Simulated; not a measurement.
# Si3Cl at 2 levels of theory: results, times and hardware

Si3Cl (SMILES Cl[Si]1=[Si]=[Si+]1) has 4 atoms, and is taken here with a charge of +1 and with spin multiplicity 1. A run at the CCSD(T)/def2-TZVP level (148 basis functions) finished in 16 s, on 1 thread of an Intel Xeon 6975P-C (Granite Rapids).

Neighbour distances: Si–Cl 1.99 Å, Si–Si 2.10 to 2.54 Å. Single points, run with an electronic-structure code. Each one ran with 1 thread of an Intel Xeon 6975P-C (Granite Rapids).

| Method | Basis | Energy (hartree) | Correlation energy (hartree) | HOMO–LUMO gap (eV) | Wall time | Notes |
| --- | --- | --- | --- | --- | --- | --- |
| PBE0 | def2-TZVPD (175 functions) | −1327.86798 | – | 2.61 | 5.7 s | also forces |
| CCSD(T) | def2-TZVP (148 functions) | −1326.54512 | −0.54968 | – | 16 s | 20 frozen orbitals |

No cost ratio is given, since the runs differ in settings.

The CCSD(T)/def2-TZVP run was launched with `dft run input.yaml --threads 1 --pin off --max-ram 2610MiB --events-out events.jsonl --progress --plain --runs-dir runs`.

Times are wall-clock times, each measured once on a host shared with other jobs, which makes it rough. The times of the program are those of a development build of December 2026. Unless noted, its times include a search for a lower state from other starts. Results belong to these settings; their convergence is not shown here.
